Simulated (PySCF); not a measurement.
What LDA and PBE0 cost for C5H10O

C5H10O (SMILES C=C(C)OCC) has 16 atoms, and is taken here as neutral and with spin multiplicity 1. An NMR calculation at the PBE0/pcSseg-1 level (152 basis functions) needed 15 s in PySCF, on 1 thread of an Intel Xeon Platinum 8488C (Sapphire Rapids). Every run below took under a minute.

Neighbour distances: C–O 1.36 to 1.41 Å, C–C 1.33 to 1.52 Å, C–H 1.07 to 1.10 Å. NMR calculations with field gradients, computed with PySCF 2.14.0 (with in-house routines). Settings: density fitting. Each run used 1 thread of an Intel Xeon Platinum 8488C (Sapphire Rapids).

Method  Basis                          Mean C shielding (ppm)  Mean H shielding (ppm)  HOMO–LUMO gap (eV)  Wall time
LDA     6-311+G(2d,p) (222 functions)  112.2                   28.95                   5.26                29 s
PBE0    pcSseg-1 (152 functions)       115.0                   29.20                   7.71                15 s

No ratio is drawn from the two times, since the runs differ in settings.

Each time is the wall time of a single run on a shared host, where other jobs can slow it. Results belong to these settings; their convergence is not shown here.
